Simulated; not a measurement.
# What PBEsol and HSE06 cost for B31CP32

The system is a supercell of composition B31CP32 with a charge of +1 per cell. A run at the HSE06 level (64 atoms, 1×1×1 shifted k mesh) took 7.9 s, on one NVIDIA GB200 GPU and 8 threads of an Arm Neoverse V2.

Cell: 64 atoms, edges of 9.040 Å, angles of 90°, 11.54 Å³ per atom. Single point with forces, populations and analysis of states, run with an electronic-structure code. Settings: plane waves to 420 eV with PAW; a 1×1×1 shifted k mesh; no spin polarisation; symmetry off. HSE06 took 7.9 s on one NVIDIA GB200 GPU and 8 threads of an Arm Neoverse V2. Result: largest force 0.093 eV/Å.

At one k point in this cell, the results of HSE06 may be off.

Starting cell: 64 atoms, edges of 9.040 Å, angles of 90°, 11.54 Å³ per atom. Its atoms' positions may differ from those above. Relaxation of the atoms, run with an electronic-structure code. Further output: populations. Settings: plane waves to 420 eV with PAW; a 1×1×1 shifted k mesh; no spin polarisation; symmetry off. PBEsol took 2.8 s on one NVIDIA GB200 GPU and 8 threads of an Arm Neoverse V2. Result: gap 1.79 eV.

The HSE06 run was launched with `dft run in.yaml --threads 8 --pin off --max-ram 118750MiB --runs-dir r --events-out ev --progress --plain --backend cuda --devices 0, --max-vram 170GiB`.

Times are wall-clock times, each measured once on a shared host, where other jobs can slow it. Other jobs may have used the GPU too. The program was a development build of December 2026, and later builds may differ in speed. Gaps lie between the cell's highest filled and lowest empty level on the k mesh. The results hold for the settings shown, and need not be converged.
